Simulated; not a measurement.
# B3SiN3H8O at 3 levels of theory: results, times and hardware

B3SiN3H8O (SMILES OB1NBNB([SiH3])N1) has 16 atoms, and is taken here as neutral and with spin multiplicity 1. A run at the CCSD(T)/def2-SVP level (156 basis functions) finished in 3.5 min, on 2 threads of an AMD EPYC (Zen 3). Every run below took under five minutes.

Neighbour distances include: B–Si 2.04 Å, B–O 1.37 Å, B–N 1.42 to 1.44 Å, Si–H 1.50 Å. Single points, computed with an electronic-structure code. Each one ran with 2 threads of an AMD EPYC (Zen 3).

| Method | Basis | Energy (hartree) | Correlation energy (hartree) | Wall time | Notes |
| --- | --- | --- | --- | --- | --- |
| MP2 | def2-TZVPP (371 functions) | −607.56900 | −1.26118 | 77 s | 12 frozen orbitals |
| CCSD(T) | def2-SVP (156 functions) | −606.96107 | −1.11595 | 3.5 min | 12 frozen orbitals |

No ratio is drawn from the two times, since the runs differ in settings.

Another geometry was used too. Neighbour distances include: B–Si 1.96 Å, B–O 1.37 Å, B–N 1.41 to 1.43 Å, Si–H 1.48 Å. Single point, run with an electronic-structure code. Settings: def2-SVP (156 functions); no search from other starts. r²SCAN-D4 took 11 s on 2 threads of an AMD EPYC (Zen 3). Result: energy −608.10647 hartree, HOMO–LUMO gap 5.78 eV.

The CCSD(T)/def2-SVP run was launched with `dft run input.yaml --threads 2 --pin off --max-ram 5220MiB --events-out events.jsonl --progress --plain --runs-dir runs`.

Each time is the wall time of a single run on a host shared with other jobs, which makes it rough. The program was a development build of December 2026, and later builds may differ in speed. Unless noted, its times include a search for a lower state from other starts. The results hold for the settings shown, and need not be converged.
